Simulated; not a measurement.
Timings for AcOCl: PBE and HSE06

The system is a crystal of composition AcOCl. A run at the HSE06-D3(BJ) level (6 atoms, 4×4×2 k mesh) finished in 2.2 min, on 8 threads of an Arm Neoverse V1. Every run below took under five minutes.

Cell: 6 atoms, space group P4/nmm, edges of 4.244, 4.244 and 7.099 Å, angles of 90°, 21.31 Å³ per atom. Single points with forces, stress and populations, run with an electronic-structure code. Settings: plane waves to 600 eV with PAW; a 4×4×2 k mesh; no spin polarisation. Each run used 8 threads of an Arm Neoverse V1.

Method        Gap (eV)  Pressure (GPa)  Largest force (eV/Å)  Wall time  Notes
PBE           4.35      1.7             0.005                 2.3 s      also fields on a grid
HSE06-D3(BJ)  5.72      −6.6            0.190                 2.2 min    also DOS

No cost ratio is given, since the runs differ in settings. The gap is 1.37 eV wider with HSE06-D3(BJ) than with PBE.

The HSE06-D3(BJ) run was launched with:
    dft run input.yaml --threads 8 --pin off --max-ram 12288MiB --backend cpu --events-out ev --progress --plain --runs-dir out

Each time is the wall time of a single run on a shared host, where other jobs can slow it. The program was a development build of December 2026, and later builds may differ in speed. Gaps are read on the k mesh, which can miss the band edges. The results hold for the settings shown, and need not be converged.
